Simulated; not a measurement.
# Rb2H3 at 10 levels of theory: results, times and hardware

Rb2H3 has 5 atoms, and is taken here as neutral and with spin multiplicity 2. A run at the CCSD(T)/def2-TZVPP level (122 basis functions) finished in 25 s, on 4 threads of an Arm Neoverse V1, building on an earlier run.

Neighbour distances: Rb–Rb 4.27 Å, Rb–H 2.62 to 3.10 Å, H–H 0.75 Å. Single points, run with an electronic-structure code. Settings: unrestricted; core potential; started from an earlier run. Hardware for each run: 4 threads of an Arm Neoverse V1.

| Method | Basis | Energy (hartree) | Correlation energy (hartree) | Wall time | Notes |
| --- | --- | --- | --- | --- | --- |
| BLYP-D4 | def2-TZVP (84 functions) | −49.86326 | – | 1.6 s | no search from other starts |
| PBE-D4 | def2-TZVP (84 functions) | −49.91876 | – | 1.4 s | no search from other starts |
| r²SCAN-D4 | def2-TZVP (84 functions) | −49.95064 | – | 3.0 s | no search from other starts |
| PBE0-D4 | def2-TZVP (84 functions) | −49.91979 | – | 3.1 s |  |
| r²SCANh-D4 | def2-TZVP (84 functions) | −49.93885 | – | 2.9 s | no search from other starts |
| ωB97M-V | def2-TZVP (84 functions) | −49.78684 | – | 16 s | no search from other starts |
| B2PLYP | def2-TZVP (84 functions) | −49.74572 | – | 1.6 s | no frozen orbitals; no search from other starts |
| MP2 | def2-TZVP (84 functions) | −49.46729 | −0.18096 | 0.35 s | no frozen orbitals; no search from other starts |
| RPA@PBE | def2-TZVP (84 functions) | −49.62308 | −0.35041 | 1.7 s | no frozen orbitals; no search from other starts |
| CCSD(T) | def2-TZVPD (93 functions) | −49.50888 | −0.22133 | 10 s | no frozen orbitals; no search from other starts |
| CCSD(T) | def2-TZVPP (122 functions) | −49.57430 | −0.28661 | 25 s | no frozen orbitals; no search from other starts |

No ratio to PBE-D4/def2-TZVP is drawn for the higher levels, because of different settings or a start from an earlier run.

The CCSD(T)/def2-TZVPP run was launched with `dft run in.yaml --threads 4 --pin off --events-out ev --progress --plain --max-ram 3916MiB`.

Times are wall-clock times, each measured once on a host shared with other jobs, which makes it rough. The program was a development build of December 2026, and later builds may differ in speed. Unless noted, its times include a search for a lower state from other starts. Results belong to these settings; their convergence is not shown here.
